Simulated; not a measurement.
The cost of calculations on CMgNSi

CMgNSi (SMILES [C]1=N[Si][Mg]1) has 4 atoms, and is taken here as neutral and with spin multiplicity 2. A run at the r²SCAN-D4/def2-SVP level (64 basis functions) needed 8.4 s, on 1 thread of an Intel Xeon at 2.5 GHz (Skylake/Cascade Lake).

Neighbour distances: Mg–Si 2.48 Å, Si–N 1.79 Å, Mg–C 2.25 Å, C–N 1.21 Å. Single points, run with an electronic-structure code. Settings: unrestricted. Hardware for each run: 1 thread of an Intel Xeon at 2.5 GHz (Skylake/Cascade Lake).

Method     Basis                    Energy (hartree)  Wall time  Notes
r²SCAN-D4  def2-SVP (64 functions)  −581.97881        8.4 s      no search from other starts
HF         STO-3G (28 functions)    −573.71353        3.3 s

No cost ratio is given, since the runs differ in settings. ⟨S²⟩ of the unrestricted determinant reaches 1.38, against 0.75 for a pure spin state. A busy host probably lengthened the run of HF/STO-3G.

The r²SCAN-D4/def2-SVP run was launched with:
    dft run input.yaml --threads 1 --pin off --max-ram 2610MiB --events-out events.jsonl --progress --plain --runs-dir runs

Each time is the wall time of a single run on a shared host, where other jobs can slow it. The program was a development build of December 2026, and later builds may differ in speed. Unless noted, its times include a search for a lower state from other starts. Results belong to these settings; their convergence is not shown here.
